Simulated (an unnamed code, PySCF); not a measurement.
# C4H10Si2 at 3 levels of theory: results, times and hardware

C4H10Si2 (SMILES CC#CC[SiH2][SiH3]) has 16 atoms, and is taken here as neutral and with spin multiplicity 1.

Neighbour distances include: Si–Si 2.31 Å, Si–C 1.92 Å, C–C 1.20 to 1.45 Å, Si–H 1.46 to 1.47 Å. Single points, run with the unnamed code. Each run used 4 threads of an Arm Neoverse V1.

| Method | Basis | Energy (hartree) | Wall time | Notes |
| --- | --- | --- | --- | --- |
| r²SCAN-D4 | def2-SVP (142 functions) | −736.90544 | 1.7 s | no search from other starts |
| HF | STO-3G (48 functions) | −726.60489 | 0.18 s |  |

No ratio is drawn from the two times, since the runs differ in settings.

Neighbour distances include: Si–Si 2.31 Å, Si–C 1.92 Å, C–C 1.20 to 1.45 Å, Si–H 1.46 to 1.47 Å. NMR calculation with field gradients, run with PySCF 2.14.0 (with in-house routines). Settings: pcSseg-1 (166 functions); density fitting; PBE0. Result: mean C shielding 144.1 ppm, mean H shielding 28.90 ppm, HOMO–LUMO gap 7.03 eV.

The r²SCAN-D4/def2-SVP run was launched with `dft run input.yaml --threads 4 --pin off --max-ram 7830MiB --events-out events.jsonl --progress --plain --runs-dir runs`.

Times are wall-clock times, each measured once on a host shared with other jobs, which makes it rough. The unnamed code was a development build of December 2026, and later builds may differ in speed. Unless noted, its times include a search for a lower state from other starts. The results hold for the settings shown, and need not be converged.
